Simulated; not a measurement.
# The cost of calculations on Ga2BiSb

The system is a crystal of composition Ga2BiSb. A run at the HSE06 level (4 atoms, 4×4×4 k mesh) needed 2.4 min, on 2 threads of an Intel Xeon Platinum 8488C (Sapphire Rapids).

Cell: 4 atoms, space group P-4m2, edges of 4.421, 4.421 and 6.228 Å, angles of 90°, 30.43 Å³ per atom. Single points with forces, stress and bands on a path, run with an electronic-structure code. Settings: no spin polarisation. Each run used 2 threads of an Intel Xeon Platinum 8488C (Sapphire Rapids).
- PBE (plane waves to 420 eV with PAW; 6×6×4 mesh): 11 s; no gap, pressure 1.9 GPa, largest force 0.021 eV/Å
- r²SCAN (plane waves to 500 eV with PAW; 6×6×4 mesh; also fields on a grid): 16 s; no gap, pressure 0.0 GPa, largest force 0.000 eV/Å
- HSE06 (plane waves to 420 eV with PAW; 4×4×4 mesh; also fields on a grid): 2.4 min; gap 0.03 eV, pressure 0.3 GPa, largest force 0.028 eV/Å

No ratio to PBE is drawn for r²SCAN or HSE06, since the runs differ in settings.

Starting cell: 4 atoms, space group P-4m2, edges of 4.488, 4.488 and 6.310 Å, angles of 90°, 31.77 Å³ per atom. Relaxation of cell and atoms, run with an electronic-structure code. Settings: plane waves to 500 eV with PAW; a 6×6×4 k mesh; no spin polarisation. r²SCAN took 61 s on 2 threads of an Intel Xeon Platinum 8488C (Sapphire Rapids). Result: relaxed volume 30.43 Å³/atom, no gap.

The HSE06 run was launched with `dft run input.yaml --threads 2 --pin off --max-ram 2211MiB --backend cpu --events-out ev --progress --plain --runs-dir out`.

Each time is the wall time of a single run on a host shared with other jobs, which makes it rough. The program was a development build of December 2026, and later builds may differ in speed. Gaps are read on the k mesh, which can miss the band edges. The results hold for the settings shown, and need not be converged.
